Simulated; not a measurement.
# Li2LaTl at 2 levels of theory: results, times and hardware

The system is a crystal of composition Li2LaTl. A relaxation of cell and atoms at the r²SCAN level (4 atoms, 12×12×12 k mesh) finished in 57 s, on 1 thread of an Arm Neoverse V2. Every run below took under a minute.

Starting cell: 4 atoms, space group Fm-3m, edges of 5.008 Å, angles of 60°, 22.21 Å³ per atom. Relaxations of cell and atoms, computed with an electronic-structure code. Settings: a 12×12×12 k mesh; no spin polarisation.

| Method | Basis | Relaxed volume (Å³/atom) | Gap (eV) | Wall time | Hardware |
| --- | --- | --- | --- | --- | --- |
| PBE | PAW, 420 eV | 22.70 | none | 33 s | 1 thread, Arm Neoverse V1 |
| r²SCAN | PAW, 500 eV | 22.38 | none | 57 s | 1 thread, Arm Neoverse V2 |

No cost ratio is given, since the runs differ in hardware and settings.

The r²SCAN run was launched with `dft run input.yaml --threads 1 --pin off --max-ram 2560MiB --backend cpu --events-out ev --progress --plain --runs-dir out`.

Times are wall-clock times, each measured once on a host shared with other jobs, which makes it rough. The program was a development build of December 2026, and later builds may differ in speed. Results belong to these settings; their convergence is not shown here.
